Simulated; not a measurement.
# RbErO2: results and run times by method

The system is a crystal of composition RbErO2. A run at the r²SCAN level (8 atoms, 6×6×3 k mesh) needed 29 s, on 8 threads of an Arm Neoverse V1. Every run below took under a minute.

Cell: 4 atoms, space group R-3m, edges of 6.830 Å, angles of 29.7°, 17.27 Å³ per atom. Single point with forces and stress, computed with an electronic-structure code. Settings: plane waves to 420 eV with PAW; a 12×12×12 k mesh; no spin polarisation. PBE took 20 s on 2 threads of an Arm Neoverse V1. Result: no gap, pressure −0.7 GPa, largest force 0.028 eV/Å.

Another cell: 8 atoms, space group R-3m, edges of 6.642, 6.642 and 13.284 Å, angles of 30.4°, 16.66 Å³ per atom. Single point with forces, stress and populations, run with an electronic-structure code. Settings: plane waves to 500 eV with PAW; a 6×6×3 k mesh; no spin polarisation. r²SCAN took 29 s on 8 threads of an Arm Neoverse V1. Result: no gap, pressure −3.2 GPa, largest force 2.054 eV/Å.

The forces show that the atoms are well away from equilibrium.

The r²SCAN run was launched with `dft run input.yaml --threads 8 --pin off --max-ram 12288MiB --backend cpu --events-out ev --progress --plain --runs-dir out`.

Each time is the wall time of a single run on a shared host, where other jobs can slow it. The times of the program are those of a development build of December 2026. The results hold for the settings shown, and need not be converged.
